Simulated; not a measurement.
# What PBE and RPA@PBE cost for C5H12InN

C5H12InN has 19 atoms, and is taken here as neutral and with spin multiplicity 1. A run at the RPA@PBE/def2-TZVP level (308 basis functions) finished in 16 s, on 4 threads of an Arm Neoverse V1, building on an earlier run.

Neighbour distances include: In–N 2.47 Å, In–C 2.19 Å, C–N 1.16 Å, C–C 1.45 Å. Single points, run with an electronic-structure code. Settings: def2-TZVP (308 functions); no search from other starts; core potential; started from an earlier run. Each run used 4 threads of an Arm Neoverse V1.

| Method | Energy (hartree) | Correlation energy (hartree) | HOMO–LUMO gap (eV) | Dipole (D) | Wall time | Notes |
| --- | --- | --- | --- | --- | --- | --- |
| PBE-D4 | −442.37995 | – | 3.78 | 6.65 | 5.5 s | also forces |
| revPBE-D4 | −442.72737 | – | 3.79 | – | 4.2 s |  |
| r²SCAN-D4 | −442.63109 | – | 4.22 | – | 9.0 s |  |
| HSE06-D4 | −442.39191 | – | 5.21 | – | 8.0 s |  |
| LC-ωPBE | −442.58102 | – | 10.98 | – | 6.0 s |  |
| PBE0-D4 | −442.40949 | – | 5.99 | – | 8.5 s |  |
| MP2 | −441.39236 | −1.33309 | – | – | 9.0 s | 10 frozen orbitals |
| RPA@PBE | −442.10723 | −2.12559 | – | – | 16 s | 10 frozen orbitals |

No ratio to PBE-D4 is drawn for the higher levels, since the runs differ in settings.

The RPA@PBE run was launched with `dft run in.yaml --threads 4 --pin off --events-out ev --progress --plain --max-ram 4787MiB`.

Each time is the wall time of a single run on a shared host, where other jobs can slow it. The program was a development build of December 2026, and later builds may differ in speed. Results belong to these settings; their convergence is not shown here.
